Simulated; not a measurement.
# Si70PN96: results and run times by method

The system is a supercell of composition Si70PN96 with a charge of −1 per cell. A run at the r²SCAN level (167 atoms, 1×1×1 k mesh) needed 23 s, on 8 threads of an AMD EPYC 9R45 (Zen 5). Every run below took under a minute.

Cell: 167 atoms, edges of 13.273, 13.273 and 11.705 Å, angles of 90°, 90° and 120°, 10.69 Å³ per atom. Single points with forces, run with an electronic-structure code. Settings: a 1×1×1 k mesh; no spin polarisation.
- PBE (plane waves to 420 eV with PAW (an earlier set); started from an earlier run): 5.2 s on 8 threads of an AMD EPYC 9R45 (Zen 5); gap 0.02 eV, largest force 0.025 eV/Å
- r²SCAN (plane waves to 500 eV with PAW (an earlier set)): 23 s on 8 threads of an AMD EPYC 9R45 (Zen 5); gap 0.03 eV, largest force 0.402 eV/Å
- r²SCAN (plane waves to 500 eV with PAW (an earlier set)): 8.6 s on one NVIDIA H100 GPU and 4 threads of an AMD EPYC 7R13 (Zen 3); gap 0.03 eV, largest force 0.402 eV/Å

No ratio to PBE is drawn for r²SCAN (CPU) or r²SCAN (GPU), since the runs differ in hardware or settings.

The r²SCAN (CPU) run was launched with `dft run input.yaml --threads 8 --pin off --max-ram 19783MiB --backend cpu --events-out ev --progress --plain --runs-dir out`.

Times are wall-clock times, each measured once on a shared host, where other jobs can slow it. Other jobs may have used the GPU too. The times of the program are those of a development build of December 2026. Gaps lie between the cell's highest filled and lowest empty level on the k mesh. The results hold for the settings shown, and need not be converged.
